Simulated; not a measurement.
# How long does PBE0 take for C5H8Cl2PTi?

C5H8Cl2PTi has 17 atoms, and is taken here with a charge of −1 and with spin multiplicity 3, which need not be its ground state. A run at the PBE0-D4/def2-TZVP level (359 basis functions) finished in 96 s, on 4 threads of an Arm Neoverse V1.

Neighbour distances include: Ti–Cl 2.27 to 2.28 Å, Ti–P 2.52 Å, Ti–C 2.28 to 2.40 Å, C–C 1.42 to 1.43 Å. Single points, computed with an electronic-structure code. Settings: def2-TZVP (359 functions); unrestricted; no search from other starts. Hardware for each run: 4 threads of an Arm Neoverse V1.
- PBE-D4 (started from an earlier run): 22 s; energy −2305.87460 hartree
- PBE0-D4: 96 s; energy −2306.02102 hartree
- r²SCAN0-D4 (started from an earlier run): 4.2 min; energy −2306.59761 hartree

No ratio to PBE-D4 is drawn for PBE0-D4 or r²SCAN0-D4, because of different settings or a start from an earlier run. The highest filled level lies above zero in at least one run, where the extra charge is then held only by the finite basis.

The PBE0-D4 run was launched with `dft run in.yaml --threads 4 --pin off --events-out ev --progress --plain --max-ram 6963MiB`.

Each time is the wall time of a single run on a host shared with other jobs, which makes it rough. The times of the program are those of a development build of December 2026. Results belong to these settings; their convergence is not shown here.
